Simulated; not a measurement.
# The cost of calculations on C3H7NO2

C3H7NO2 (SMILES COCC(=N)O) has 13 atoms, and is taken here as neutral and with spin multiplicity 1. A run at the CCSD(T)/def2-TZVPP level (284 basis functions) took 6.4 min, on 4 threads of an Arm Neoverse V2.

Neighbour distances include: C–O 1.34 to 1.41 Å, C–N 1.26 Å, C–C 1.51 Å, O–H 0.97 Å. Single points, run with an electronic-structure code. Each one ran with 4 threads of an Arm Neoverse V2.

| Method | Basis | Energy (hartree) | Correlation energy (hartree) | HOMO–LUMO gap (eV) | Dipole (D) | Wall time | Notes |
| --- | --- | --- | --- | --- | --- | --- | --- |
| PBE-D4 | def2-TZVPP (284 functions) | −323.47790 | – | 5.75 | 1.45 | 2.8 s | also forces |
| r²SCAN-D4 | def2-TZVPP (284 functions) | −323.67499 | – | 6.32 | 1.52 | 5.5 s | also forces |
| B3LYP-D4 | def2-TZVPP (284 functions) | −323.86721 | – | 7.88 | 1.54 | 5.5 s | also forces |
| PBE0-D4 | def2-TZVPP (284 functions) | −323.48954 | – | 8.39 | – | 3.1 s |  |
| ωB97X-V | def2-TZVPP (284 functions) | −323.74637 | – | 13.18 | – | 8.5 s |  |
| B2PLYP | def2-TZVPP (284 functions) | −323.60006 | – | – | – | 7.0 s | 6 frozen orbitals |
| MP2 | def2-QZVPP (552 functions) | −323.24748 | −1.26275 | – | – | 34 s | 6 frozen orbitals |
| CCSD(T) | def2-TZVPP (284 functions) | −323.22932 | −1.25941 | – | – | 6.4 min | 6 frozen orbitals |

With matching settings and hardware, r²SCAN-D4/def2-TZVPP took about 2.0 times as long as PBE-D4/def2-TZVPP, and B3LYP-D4/def2-TZVPP about 2.0 times. No ratio to PBE-D4/def2-TZVPP is drawn for the other higher levels, since the runs differ in settings.

The CCSD(T)/def2-TZVPP run was launched with `dft run in.yaml --threads 4 --pin off --events-out ev --progress --plain --max-ram 10444MiB`.

Times are wall-clock times, each measured once on a shared host, where other jobs can slow it. The times of the program are those of a development build of December 2026. Unless noted, its times include a search for a lower state from other starts. The results hold for the settings shown, and need not be converged.
